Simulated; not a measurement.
Timings for AlSiH5OF2: revPBE and r²SCAN

AlSiH5OF2 has 10 atoms, and is taken here as neutral and with spin multiplicity 1. A geometry optimisation at the r²SCAN-D4/def2-SVP level (103 basis functions) needed 38 s, on 4 threads of an Arm Neoverse V2.

Neighbour distances at the start include: Al–F 1.65 to 1.66 Å, Si–O 1.68 Å, Si–H 1.49 Å, Al–H 1.56 Å. No bond of normal length joins AlHF2 and SiH4O, which come within 1.87 Å. Geometry optimisation, computed with an electronic-structure code. Settings: def2-SVP (103 functions). r²SCAN-D4 took 38 s on 4 threads of an Arm Neoverse V2. Result: energy −809.48724 hartree, dipole 4.65 D.

Neighbour distances at the start include: Al–F 1.67 to 1.69 Å, Si–O 1.70 Å, Si–H 1.50 Å, Al–H 1.59 Å. No bond of normal length joins AlHF2 and SiH4O, which come within 2.12 Å. Geometry optimisation, computed with an electronic-structure code. Settings: 6-31G* (93 functions). revPBE took 37 s on 2 threads of an Arm Neoverse V1. Result: energy −809.76874 hartree, dipole 5.55 D.

The r²SCAN-D4/def2-SVP run was launched with:
    dft run input.yaml --threads 4 --pin off --max-ram 5120MiB --backend cpu --events-out ev --progress --plain --runs-dir out

Each time is the wall time of a single run on a shared host, where other jobs can slow it. The times of the program are those of a development build of December 2026. Unless noted, its times include a search for a lower state from other starts. Results belong to these settings; their convergence is not shown here.
